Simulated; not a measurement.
# How long does HSE06 take for Si10PN16?

The system is a supercell of composition Si10PN16 with a charge of −2 per cell. A run at the HSE06 level (27 atoms, 1×1×1 shifted k mesh) finished in 26 s, on 8 threads of an Arm Neoverse V2, building on an earlier run. Every run below took under a minute.

Cell: 27 atoms, edges of 7.663, 7.663 and 5.852 Å, angles of 90°, 90° and 120°, 11.02 Å³ per atom. Single points with forces, computed with an electronic-structure code. Settings: a 1×1×1 shifted k mesh; spin-polarised; total moment held. Hardware for each run: 8 threads of an Arm Neoverse V2.
- PBE (plane waves to 550 eV with PAW (an earlier set)): 4.0 s; gap 0.34 eV, largest force 0.011 eV/Å, net moment 1.00 μB
- r²SCAN (plane waves to 500 eV with PAW (an earlier set)): 7.2 s; gap 0.40 eV, largest force 0.447 eV/Å, net moment 1.00 μB
- HSE06 (plane waves to 420 eV with PAW (an earlier set); started from an earlier run; also populations, field gradients and analysis of states): 26 s; gap 1.01 eV, largest force 0.632 eV/Å, net moment 1.00 μB

No ratio to PBE is drawn for r²SCAN or HSE06, since the runs differ in settings. At one k point in this cell, the results of HSE06 may be off.

The HSE06 run was launched with `dft run input.yaml --threads 8 --pin off --max-ram 19783MiB --backend cpu --events-out ev --progress --plain --runs-dir out`.

Each time is the wall time of a single run on a shared host, where other jobs can slow it. The times of the program are those of a development build of December 2026. With spin, its times can include a search for a lower state. Gaps lie between the cell's highest filled and lowest empty level on the k mesh. The 1×1×1 mesh is coarse, and a denser one would cost more. Results belong to these settings; their convergence is not shown here.
